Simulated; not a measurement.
# What PBE and CCSD(T) cost for C2HCl2

C2HCl2 has 5 atoms, and is taken here with a charge of −1 and with spin multiplicity 1. A run at the CCSD(T)/def2-TZVPPD level (193 basis functions) took 48 s, on 2 threads of an Arm Neoverse V2.

Neighbour distances: C–Cl 1.78 to 1.85 Å, C–C 1.33 Å, C–H 1.09 Å. Single points, run with an electronic-structure code. Settings: def2-TZVPPD (193 functions). Each run used 2 threads of an Arm Neoverse V2.

| Method | Energy (hartree) | Correlation energy (hartree) | HOMO–LUMO gap (eV) | Wall time | Notes |
| --- | --- | --- | --- | --- | --- |
| PBE-D4 | −996.77692 | – | – | 2.1 s |  |
| r²SCAN-D4 | −997.13497 | – | – | 4.1 s |  |
| B3LYP-D4 | −997.28227 | – | – | 3.2 s |  |
| PBE0-D4 | −996.84736 | – | 4.67 | 2.9 s |  |
| ωB97M-V | −997.16947 | – | – | 8.0 s |  |
| CCSD(T) | −996.09528 | −0.78279 | – | 48 s | 12 frozen orbitals |

On like hardware and at like settings, r²SCAN-D4 took about 2.0 times as long as PBE-D4, ωB97M-V about 3.9 times and CCSD(T) about 23 times.

The CCSD(T) run was launched with `dft run in.yaml --threads 2 --pin off --events-out ev --progress --plain --max-ram 4352MiB`.

Times are wall-clock times, each measured once on a host shared with other jobs, which makes it rough. The program was a development build of December 2026, and later builds may differ in speed. Unless noted, its times include a search for a lower state from other starts. The results hold for the settings shown, and need not be converged.
